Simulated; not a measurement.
# What PBE and PBE0 cost for In4O6

In4O6 has 10 atoms, and is taken here with a charge of −1 and with spin multiplicity 2. A run at the PBE0-D4/def2-TZVP level (386 basis functions) finished in 15 s, on 4 threads of an AMD EPYC 9R45 (Zen 5). Every run below took under a minute.

Neighbour distances: In–In 3.39 to 3.55 Å, In–O 2.02 to 2.57 Å, O–O 1.47 to 1.48 Å. Single points, run with an electronic-structure code. Settings: def2-TZVP (386 functions); unrestricted; no search from other starts; core potential. Each one ran with 4 threads of an AMD EPYC 9R45 (Zen 5).

| Method | Energy (hartree) | Wall time | Notes |
| --- | --- | --- | --- |
| PBE-D4 | −1211.68656 | 6.0 s | started from an earlier run |
| PBE0-D4 | −1211.60085 | 15 s |  |

No ratio is drawn from the two times, since the runs differ in settings. The highest filled level lies above zero in at least one run, where the extra charge is then held only by the finite basis.

The PBE0-D4 run was launched with `dft run in.yaml --threads 4 --pin off --events-out ev --progress --plain --max-ram 6963MiB`.

Times are wall-clock times, each measured once on a shared host, where other jobs can slow it. The times of the program are those of a development build of December 2026. Results belong to these settings; their convergence is not shown here.
